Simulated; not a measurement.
# How long does HSE06 take for MgC64?

The system is a supercell of composition MgC64 with a charge of −1 per cell. A run at the HSE06 level (65 atoms, 1×1×1 shifted k mesh) finished in 2.1 min, on 7 threads of an Arm Neoverse V2.

Cell: 65 atoms, edges of 7.108 Å, angles of 90°, 5.52 Å³ per atom. Single point with forces, populations and analysis of states, run with an electronic-structure code. Settings: plane waves to 420 eV with PAW; a 1×1×1 shifted k mesh; spin-polarised; symmetry off. HSE06 took 2.1 min on 7 threads of an Arm Neoverse V2. Result: largest force 0.171 eV/Å.

At one k point in this cell, the results of HSE06 may be off.

Starting cell: 65 atoms, edges of 7.108 Å, angles of 90°, 5.52 Å³ per atom. Its atoms' positions may differ from those above. Relaxation of the atoms, computed with an electronic-structure code. Further output: populations. Settings: plane waves to 420 eV with PAW; a 1×1×1 shifted k mesh; spin-polarised; symmetry off. PBEsol took 76 s on 7 threads of an Arm Neoverse V2. Result: gap 0.38 eV, net moment 1.00 μB.

The HSE06 run was launched with `dft run in.yaml --threads 7 --pin off --max-ram 13300MiB --runs-dir r --events-out ev --progress --plain`.

Times are wall-clock times, each measured once on a host shared with other jobs, which makes it rough. The times of the program are those of a development build of December 2026. With spin, its times can include a search for a lower state. Gaps lie between the cell's highest filled and lowest empty level on the k mesh. The 1×1×1 mesh is coarse, and a denser one would cost more. Some runs may not have reached the lowest state. The results hold for the settings shown, and need not be converged.
